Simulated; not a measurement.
# How long does HSE06 take for W16C6H6Se32?

The system is a slab of composition W16C6H6Se32. A run at the HSE06-D3(BJ) level (60 atoms, 1×1×1 k mesh) finished in 11 min, on 8 threads of an AMD EPYC (Zen 3).

Cell: 60 atoms, edges of 13.128, 13.128 and 18.840 Å, angles of 90°, 90° and 120°. Single points, computed with an electronic-structure code. Settings: a 1×1×1 k mesh; no spin polarisation.
- PBE (plane waves to 420 eV with PAW; also forces): 40 s on 8 threads of an AMD EPYC (Zen 3); gap 2.31 eV, largest force 0.116 eV/Å
- RPBE (plane waves to 420 eV with PAW; also forces): 47 s on 8 threads of an AMD EPYC (Zen 3); gap 2.33 eV, largest force 0.303 eV/Å
- r²SCAN (plane waves to 500 eV with PAW; also forces): 2.2 min on 8 threads of an AMD EPYC (Zen 3); gap 2.47 eV, largest force 0.269 eV/Å
- HSE06-D3(BJ) (plane waves to 420 eV with PAW): 11 min on 8 threads of an AMD EPYC (Zen 3); gap 2.91 eV
- HSE06-D3(BJ) (plane waves to 420 eV with PAW): 19 s on one NVIDIA H100 GPU and 4 threads of an AMD EPYC 7R13 (Zen 3); gap 2.91 eV

No ratio to PBE is drawn for r²SCAN, HSE06-D3(BJ) (CPU) or HSE06-D3(BJ) (GPU), since the runs differ in hardware or settings. The gap is 0.60 eV wider with HSE06-D3(BJ) (CPU) than with PBE.

The HSE06-D3(BJ) (CPU) run was launched with `dft run input.yaml --threads 8 --pin off --max-ram 15360MiB --backend cpu --events-out ev --progress --plain --runs-dir out`.

Times are wall-clock times, each measured once on a host shared with other jobs, which makes it rough. Other jobs may have used the GPU too. The times of the program are those of a development build of December 2026. Gaps lie between the cell's highest filled and lowest empty level on the k mesh. Results belong to these settings; their convergence is not shown here.
